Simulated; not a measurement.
# What r²SCAN and CCSD(T) cost for C6H9O2

C6H9O2 (SMILES CC1C2CC(=O)C[O+]12) has 17 atoms, and is taken here with a charge of +1 and with spin multiplicity 1. A run at the CCSD(T)/def2-SVP level (157 basis functions) needed 50 s, on 4 threads of an Arm Neoverse V2. Every run below took under a minute.

Neighbour distances: C–O 1.19 to 1.60 Å, C–C 1.47 to 1.55 Å, C–H 1.10 Å. Single points, computed with an electronic-structure code. Hardware for each run: 4 threads of an Arm Neoverse V2.
- MP2 (def2-TZVPP, 374 functions; 8 frozen orbitals): 9.9 s; energy −383.44503 hartree, correlation energy −1.43149 hartree
- CCSD(T) (def2-SVP, 157 functions; 8 frozen orbitals): 50 s; energy −382.84238 hartree, correlation energy −1.26970 hartree

No cost ratio is given, since the runs differ in settings.

Another geometry was used too. Neighbour distances: C–O 1.18 to 1.47 Å, C–C 1.47 to 1.54 Å, C–H 1.09 to 1.10 Å. Single point, run with an electronic-structure code. Settings: def2-SVP (157 functions); no search from other starts. r²SCAN-D4 took 2.2 s on 4 threads of an Arm Neoverse V2. Result: energy −383.67062 hartree.

The CCSD(T)/def2-SVP run was launched with `dft run input.yaml --threads 4 --pin off --max-ram 7830MiB --events-out events.jsonl --progress --plain --runs-dir runs`.

Each time is the wall time of a single run on a host shared with other jobs, which makes it rough. The program was a development build of December 2026, and later builds may differ in speed. Unless noted, its times include a search for a lower state from other starts. The results hold for the settings shown, and need not be converged.
